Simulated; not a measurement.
# How long does CCSD(T) take for C3H6N2OSi?

C3H6N2OSi (SMILES Oc1cnn([SiH3])c1) has 13 atoms, and is taken here as neutral and with spin multiplicity 1. A run at the CCSD(T)/def2-SVP level (132 basis functions) needed 74 s, on 2 threads of an AMD EPYC (Zen 3). Every run below took under five minutes.

Neighbour distances include: Si–N 1.79 Å, C–O 1.36 Å, N–N 1.36 Å, C–N 1.34 to 1.38 Å. Single points, run with an electronic-structure code. Each one ran with 2 threads of an AMD EPYC (Zen 3).

| Method | Basis | Energy (hartree) | Correlation energy (hartree) | Wall time | Notes |
| --- | --- | --- | --- | --- | --- |
| MP2 | def2-TZVPP (312 functions) | −591.13098 | −1.24501 | 39 s | 11 frozen orbitals |
| CCSD(T) | def2-SVP (132 functions) | −590.52309 | −1.08799 | 74 s | 11 frozen orbitals |

No ratio is drawn from the two times, since the runs differ in settings.

Another geometry was used too. Neighbour distances include: Si–N 1.76 Å, C–O 1.36 Å, N–N 1.34 Å, C–N 1.31 to 1.36 Å. Single point, computed with an electronic-structure code. Settings: def2-SVP (132 functions); no search from other starts. r²SCAN-D4 took 5.7 s on 2 threads of an AMD EPYC (Zen 3). Result: energy −591.61941 hartree, HOMO–LUMO gap 4.86 eV.

The CCSD(T)/def2-SVP run was launched with `dft run input.yaml --threads 2 --pin off --max-ram 5220MiB --events-out events.jsonl --progress --plain --runs-dir runs`.

Times are wall-clock times, each measured once on a shared host, where other jobs can slow it. The program was a development build of December 2026, and later builds may differ in speed. Unless noted, its times include a search for a lower state from other starts. The results hold for the settings shown, and need not be converged.
